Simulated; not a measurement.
# The cost of calculations on C2H9AlO

C2H9AlO has 13 atoms, and is taken here as neutral and with spin multiplicity 1. A run at the CCSD(T)/def2-TZVPP level (261 basis functions) needed 2.3 min, on 3 threads of an Intel Xeon at 2.3 GHz. Every run below took under five minutes.

Neighbour distances include: Al–O 1.70 Å, Al–C 1.94 Å, Al–H 1.59 Å, O–H 0.96 Å. No bond of normal length joins CH5AlO and CH4, which come within 2.64 Å. The geometry need not be a minimum. Single points, computed with an electronic-structure code. Hardware for each run: 3 threads of an Intel Xeon at 2.3 GHz.

| Method | Basis | Energy (hartree) | Correlation energy (hartree) | HOMO–LUMO gap (eV) | Wall time | Notes |
| --- | --- | --- | --- | --- | --- | --- |
| BLYP-D4 | def2-TZVPP (261 functions) | −399.36359 | – | – | 1.8 s |  |
| PBE-D4 | def2-TZVPP (261 functions) | −399.07419 | – | – | 1.6 s |  |
| B97M-V | def2-TZVPP (261 functions) | −399.33950 | – | – | 6.5 s |  |
| r²SCAN-D4 | def2-TZVPP (261 functions) | −399.29828 | – | – | 2.9 s |  |
| HF | STO-3G (33 functions) | −392.93275 | – | – | 0.10 s |  |
| B3LYP-D4 | def2-TZVPP (261 functions) | −399.46465 | – | – | 2.2 s |  |
| PBE0-D4 | def2-TZVPP (261 functions) | −399.11689 | – | 7.84 | 2.4 s |  |
| ωB97M-V | def2-TZVPP (261 functions) | −399.31038 | – | – | 6.0 s |  |
| B2PLYP | def2-TZVPP (261 functions) | −399.16747 | – | – | 4.9 s | 8 frozen orbitals |
| MP2 | def2-QZVPP (511 functions) | −398.66516 | −0.75980 | – | 20 s | 8 frozen orbitals |
| RPA@PBE | def2-TZVPP (261 functions) | −399.05404 | −1.20827 | – | 8.5 s | 8 frozen orbitals |
| CCSD(T) | def2-TZVPP (261 functions) | −398.67154 | −0.78169 | – | 2.3 min | 8 frozen orbitals |

At the same numerical settings on the same kind of machine, B2PLYP/def2-TZVPP took about 3.1 times as long as PBE-D4/def2-TZVPP, RPA@PBE/def2-TZVPP about 5.5 times and CCSD(T)/def2-TZVPP about 87 times. No ratio to PBE-D4/def2-TZVPP is drawn for MP2/def2-QZVPP, since the runs differ in settings.

The CCSD(T)/def2-TZVPP run was launched with `dft run in.yaml --threads 3 --pin off --events-out ev --progress --plain --max-ram 6092MiB`.

Each time is the wall time of a single run on a host shared with other jobs, which makes it rough. The times of the program are those of a development build of December 2026. Unless noted, its times include a search for a lower state from other starts. Results belong to these settings; their convergence is not shown here.
